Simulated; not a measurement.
C2H7NSn at 8 levels of theory: results, times and hardware

C2H7NSn (SMILES N=C[CH2][SnH3]) has 11 atoms, and is taken here as neutral and with spin multiplicity 1. A run at the CCSD(T)/def2-TZVPP level (241 basis functions) finished in 2.7 min, on 4 threads of an Arm Neoverse V1. Every run below took under five minutes.

Neighbour distances include: Sn–C 2.17 Å, C–N 1.27 Å, C–C 1.48 Å, Sn–H 1.70 to 1.71 Å. Single points, run with an electronic-structure code. Settings: core potential. Each run used 4 threads of an Arm Neoverse V1.

Method     Basis                       Energy (hartree)  Correlation energy (hartree)  HOMO–LUMO gap (eV)  Dipole (D)  Wall time  Notes
PBE-D4     def2-TZVPP (241 functions)  −349.30531        –                             4.59                1.79        2.3 s      also forces
r²SCAN-D4  def2-TZVPP (241 functions)  −349.48207        –                             5.13                1.86        4.3 s      also forces
PBE0-D4    def2-TZVPP (241 functions)  −349.32922        –                             7.08                –           2.6 s
ωB97M-V    def2-TZVPP (241 functions)  −349.36193        –                             11.14               1.91        11 s       also forces
ωB97X-V    def2-TZVPP (241 functions)  −349.42371        –                             11.52               –           7.5 s
B2PLYP     def2-TZVPP (241 functions)  −349.15118        –                             –                   –           5.5 s      7 frozen orbitals
MP2        def2-QZVPP (463 functions)  −348.75041        −1.12503                      –                   –           20 s       7 frozen orbitals
CCSD(T)    def2-TZVPP (241 functions)  −348.56024        −0.94292                      –                   –           2.7 min    7 frozen orbitals

With matching settings and hardware, r²SCAN-D4/def2-TZVPP took about 1.9 times as long as PBE-D4/def2-TZVPP, and ωB97M-V/def2-TZVPP about 4.5 times. No ratio to PBE-D4/def2-TZVPP is drawn for the other higher levels, since the runs differ in settings.

The CCSD(T)/def2-TZVPP run was launched with:
    dft run in.yaml --threads 4 --pin off --events-out ev --progress --plain --max-ram 10444MiB

Times are wall-clock times, each measured once on a shared host, where other jobs can slow it. The times of the program are those of a development build of December 2026. Unless noted, its times include a search for a lower state from other starts. The results hold for the settings shown, and need not be converged.
